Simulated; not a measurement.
# Timings for Mg3CdS4: PBE and r²SCAN

The system is a crystal of composition Mg3CdS4. A run at the r²SCAN level (8 atoms, 8×8×8 k mesh) needed 13 s, on 4 threads of an Arm Neoverse V2, building on an earlier run.

Cell: 8 atoms, space group Pm-3m, edges of 5.313 Å, angles of 90°, 18.75 Å³ per atom. Single points, run with an electronic-structure code. Settings: no spin polarisation. Each one ran with 4 threads of an Arm Neoverse V2.

| Method | Basis | k mesh | Gap (eV) | Pressure (GPa) | Wall time | Notes |
| --- | --- | --- | --- | --- | --- | --- |
| PBE | PAW, 420 eV | 4×4×4 | 0.51 | 0.0 | 1.0 s | also forces and stress |
| r²SCAN | PAW, 500 eV | 8×8×8 | 1.04 | – | 13 s | started from an earlier run; also bands on a path |

No cost ratio is given, since the runs differ in settings.

The r²SCAN run was launched with `dft run input.yaml --threads 4 --pin off --max-ram 8192MiB --backend cpu --events-out ev --progress --plain --runs-dir out`.

Each time is the wall time of a single run on a host shared with other jobs, which makes it rough. The program was a development build of December 2026, and later builds may differ in speed. Gaps are read on the k mesh, which can miss the band edges. Results belong to these settings; their convergence is not shown here.
